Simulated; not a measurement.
How long does CCSD(T) take for K5H6?

K5H6 has 11 atoms, and is taken here with a charge of −1 and with spin multiplicity 1. A run at the CCSD(T)/def2-SVPD level (183 basis functions) took 4.9 min, on 4 threads of an Arm Neoverse V1, building on an earlier run. Every run below took under ten minutes.

Neighbour distances: K–K 3.84 to 4.29 Å, K–H 2.53 to 2.88 Å. No bond of normal length joins K5H5 and H, which come within 0.79 Å. Single points, computed with an electronic-structure code. Settings: no search from other starts. Each one ran with 4 threads of an Arm Neoverse V1.

Method     Basis                       Energy (hartree)  Correlation energy (hartree)  HOMO–LUMO gap (eV)  Wall time  Notes
LDA        def2-TZVPD (234 functions)  −2994.42385       –                             0.31                3.5 s      started from an earlier run
BLYP-D4    def2-TZVPD (234 functions)  −3003.17749       –                             0.27                7.5 s      started from an earlier run
r²SCAN-D4  def2-TZVPD (234 functions)  −3002.99212       –                             0.33                16 s       started from an earlier run
HF         STO-3G (71 functions)       −2968.42055       –                             3.35                0.45 s
PBE0-D4    def2-TZVPD (234 functions)  −3002.32827       –                             0.79                15 s       started from an earlier run
ωB97X-V    def2-TZVPD (234 functions)  −3002.76319       –                             2.25                38 s       started from an earlier run
MP2        def2-TZVPD (234 functions)  −3000.12642       −0.94883                      –                   9.0 s      25 frozen orbitals; started from an earlier run
CCSD(T)    def2-SVPD (183 functions)   −2999.27038       −0.47767                      –                   4.9 min    25 frozen orbitals; started from an earlier run

No ratio to LDA/def2-TZVPD is drawn for the higher levels, because of different settings or a start from an earlier run. The highest filled level lies above zero in at least one run, where the extra charge is then held only by the finite basis.

The CCSD(T)/def2-SVPD run was launched with:
    dft run in.yaml --threads 4 --pin off --events-out ev --progress --plain --max-ram 4787MiB

Each time is the wall time of a single run on a host shared with other jobs, which makes it rough. The program was a development build of December 2026, and later builds may differ in speed. The results hold for the settings shown, and need not be converged.
